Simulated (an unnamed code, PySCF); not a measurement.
CH3F2Ga at 12 levels of theory: results, times and hardware

CH3F2Ga (SMILES F[CH2][GaH][F]) has 7 atoms, and is taken here as neutral and with spin multiplicity 1. A run at the CCSD(T)/def2-TZVPP level (183 basis functions) needed 1.7 min in the unnamed code, on 2 threads of an Arm Neoverse V1.

Neighbour distances include: Ga–F 1.76 Å, Ga–C 1.98 Å, C–F 1.39 Å, Ga–H 1.55 Å. Single points, run with the unnamed code. Each run used 2 threads of an Arm Neoverse V1.

Method      Basis                       Energy (hartree)  Correlation energy (hartree)  HOMO–LUMO gap (eV)  Dipole (D)  Wall time  Notes
LDA         def2-TZVPP (183 functions)  −2159.90243       –                             4.54                –           1.2 s
BLYP-D4     def2-TZVPP (183 functions)  −2164.62341       –                             4.58                –           2.4 s
B97M-V      def2-TZVPP (183 functions)  −2164.13511       –                             5.12                –           11 s
r²SCAN      def2-TZVPP (183 functions)  −2164.45808       –                             –                   0.83        2.8 s      no search from other starts; also forces
HSE06-D4    def2-TZVPP (183 functions)  −2164.07560       –                             6.10                –           3.6 s
PBE0-D4     def2-TZVPP (183 functions)  −2164.08674       –                             6.87                –           3.2 s
r²SCAN0-D4  def2-TZVPP (183 functions)  −2164.40217       –                             7.25                –           5.5 s
PBE-QIDH    def2-TZVPP (183 functions)  −2163.71789       –                             –                   –           5.5 s      12 frozen orbitals
MP2         def2-QZVPP (350 functions)  −2163.12389       −1.20520                      –                   –           20 s       12 frozen orbitals
RPA@PBE     def2-TZVPP (183 functions)  −2163.17969       −1.38242                      –                   –           4.9 s      12 frozen orbitals
CCSD(T)     def2-TZVPP (183 functions)  −2162.80517       −0.93829                      –                   –           1.7 min    12 frozen orbitals

At the same numerical settings on the same kind of machine, PBE-QIDH/def2-TZVPP took about 4.4 times as long as LDA/def2-TZVPP, RPA@PBE/def2-TZVPP about 3.9 times and CCSD(T)/def2-TZVPP about 81 times. No ratio to LDA/def2-TZVPP is drawn for r²SCAN/def2-TZVPP or MP2/def2-QZVPP, since the runs differ in settings.

Neighbour distances include: Ga–F 1.76 Å, Ga–C 1.98 Å, C–F 1.39 Å, Ga–H 1.55 Å. Single point, computed with PySCF 2.14.0. Settings: ma-def2-TZVP (175 functions), G₀W₀@BLYP. Result: HOMO–LUMO gap 10.45 eV.

The GW gap is that between quasiparticle levels.

The CCSD(T)/def2-TZVPP run was launched with:
    dft run in.yaml --threads 2 --pin off --events-out ev --progress --plain --max-ram 4352MiB

Each time is the wall time of a single run on a shared host, where other jobs can slow it. The times of the unnamed code are those of a development build of December 2026. Unless noted, its times include a search for a lower state from other starts. The results hold for the settings shown, and need not be converged.
